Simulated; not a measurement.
# The cost of calculations on LiCuO2

The system is a crystal of composition LiCuO2. A relaxation of cell and atoms at the r²SCAN+rVV10 level (4 atoms, 8×8×6 k mesh) finished in 47 s, on 2 threads of an Intel Xeon at 2.5 GHz (Skylake/Cascade Lake). Every run below took under a minute.

Starting cell: 4 atoms, space group P4/mmm, edges of 2.880, 2.880 and 3.878 Å, angles of 90°, 8.04 Å³ per atom. Relaxation of cell and atoms, run with an electronic-structure code. Further output: fields on a grid. Settings: plane waves to 500 eV with PAW; an 8×8×6 k mesh; no spin polarisation. r²SCAN+rVV10 took 47 s on 2 threads of an Intel Xeon at 2.5 GHz (Skylake/Cascade Lake). Result: relaxed volume 7.96 Å³/atom, no gap.

Starting cell: 4 atoms, space group P4/mmm, edges of 3.051, 3.051 and 4.070 Å, angles of 90°, 9.47 Å³ per atom. Relaxation of cell and atoms, computed with an electronic-structure code. Further output: fields on a grid. Settings: plane waves to 420 eV with PAW; an 8×8×6 k mesh; no spin polarisation. PBEsol took 33 s on 2 threads of an Intel Xeon at 2.5 GHz (Skylake/Cascade Lake). Result: relaxed volume 8.04 Å³/atom, no gap.

The r²SCAN+rVV10 run was launched with `dft run input.yaml --threads 2 --pin off --max-ram 2211MiB --backend cpu --events-out ev --progress --plain --runs-dir out`.

Each time is the wall time of a single run on a shared host, where other jobs can slow it. The times of the program are those of a development build of December 2026. The results hold for the settings shown, and need not be converged.
